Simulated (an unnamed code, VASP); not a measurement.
# CdZn2Te3 at 4 levels of theory: results, times and hardware

The system is an interface cell of composition CdZn2Te3. A run at the HSE06 level (6 atoms, 4×4×2 k mesh) needed 41 min in VASP, with 1 MPI rank on an Intel Xeon.

Cell: 6 atoms, edges of 4.289, 4.289 and 10.956 Å, angles of 90°, 90° and 120°. Single points with forces and stress, run with VASP 6.6.1. Settings: no spin polarisation. Each one ran with 1 MPI rank on an Intel Xeon.
- PBEsol (plane waves to 400 eV with PAW (Cd, Te, Zn); 6×6×3 mesh; also fields on a grid): 64 s; gap 0.80 eV, largest force 0.010 eV/Å
- r²SCAN (plane waves to 440 eV with PAW (Cd, Te, Zn); 4×4×2 mesh; also fields on a grid): 2.2 min; gap 1.42 eV, largest force 0.097 eV/Å
- HSE06 (plane waves to 400 eV with PAW (Cd, Te, Zn); 4×4×2 mesh): 41 min; gap 1.74 eV, largest force 0.031 eV/Å

No ratio to PBEsol is drawn for r²SCAN or HSE06, since the runs differ in settings. The times of r²SCAN and HSE06 include a first step with PBE, which took 32 s and 26 s.

Another structure of this composition: 6 atoms, edges of 4.589, 4.589 and 10.469 Å, angles of 90°, 90° and 120°. Single point with forces, populations and analysis of states, computed with the unnamed code. Settings: plane waves to 420 eV with PAW; a 4×4×2 k mesh; noncollinear spin; HSE06+SOC. Result: gap 1.32 eV, largest force 0.022 eV/Å.

Each step of the HSE06 run was launched with `mpirun -np 1 vasp_std > vasp.out`.

Each time is the wall time of a single run on a host shared with other jobs, which makes it rough. The unnamed code was a development build of December 2026. Gaps lie between the cell's highest filled and lowest empty level on the k mesh. Results belong to these settings; their convergence is not shown here.
